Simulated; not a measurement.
# Timings for C4H16O5SiTi: PBE, CCSD(T) and more

C4H16O5SiTi has 27 atoms, and is taken here as neutral and with spin multiplicity 1. A run at the CCSD(T)/def2-TZVP level (438 basis functions) needed 67 s, on one NVIDIA H100 GPU and 4 threads of an AMD EPYC 7R13 (Zen 3).

Neighbour distances include: Ti–Si 3.26 Å, Ti–O 1.78 to 2.21 Å, Si–O 1.75 to 2.06 Å, C–O 1.38 to 1.40 Å. Single points, computed with an electronic-structure code. Each one ran with one NVIDIA H100 GPU and 4 threads of an AMD EPYC 7R13 (Zen 3).

| Method | Basis | Energy (hartree) | Dipole (D) | Wall time | Notes |
| --- | --- | --- | --- | --- | --- |
| LDA | def2-TZVPP | −1670.21440 | 2.51 | 3.6 s | also forces |
| PBE-D4 | def2-TZVPP | −1676.63362 | 2.50 | 3.2 s | also forces |
| B97M-V | def2-TZVPP | −1677.20627 | 2.57 | 6.2 s | also forces |
| r²SCAN-D4 | def2-TZVPP | −1677.27963 | 2.48 | 4.1 s | also forces |
| B3LYP-D4 | def2-TZVPP | −1677.69147 | 2.36 | 4.2 s | also forces |
| PBE0-D4 | def2-TZVPP | −1676.68313 | 2.33 | 3.8 s | also forces |
| ωB97M-V | def2-TZVPP | −1677.29525 | 2.33 | 6.8 s | also forces |
| B2PLYP | def2-TZVPP | −1676.92051 | – | 5.3 s |  |
| MP2 | def2-TZVPP | −1675.36445 | – | 3.6 s |  |
| CCSD(T) | def2-TZVP (438 functions) | −1675.44226 | – | 67 s |  |

No ratio to PBE-D4/def2-TZVPP is drawn for the higher levels, because of different settings or a GPU on a shared host.

Times are wall-clock times, each measured once on a shared host, where other jobs can slow it. Other jobs may have used the GPU too. The times of the program are those of a development build of December 2026. Unless noted, its times include a search for a lower state from other starts. Results belong to these settings; their convergence is not shown here.
